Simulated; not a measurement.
# Au4In3Sn at 2 levels of theory: results, times and hardware

The system is a crystal of composition Au4In3Sn. A run at the r²SCAN level (8 atoms, 10×8×4 k mesh) took 4.0 min, on 2 threads of an Arm Neoverse N1. Every run below took under five minutes.

Cell: 8 atoms, space group Pmm2, edges of 3.769, 4.240 and 10.684 Å, angles of 90°, 21.34 Å³ per atom. Single points with forces, stress, Bader charges and fields on a grid, computed with an electronic-structure code. Settings: plane waves to 500 eV with PAW; a 10×8×4 k mesh; no spin polarisation. Each one ran with 2 threads of an Arm Neoverse N1.
- PBE: 3.1 min; no gap, pressure 2.7 GPa, largest force 0.089 eV/Å
- r²SCAN: 4.0 min; no gap, pressure −0.3 GPa, largest force 0.034 eV/Å

No ratio is drawn from the two times, since the runs differ in settings.

The r²SCAN run was launched with `dft run input.yaml --threads 2 --pin off --max-ram 4096MiB --backend cpu --events-out ev --progress --plain --runs-dir out`.

Each time is the wall time of a single run on a host shared with other jobs, which makes it rough. The program was a development build of December 2026, and later builds may differ in speed. Results belong to these settings; their convergence is not shown here.
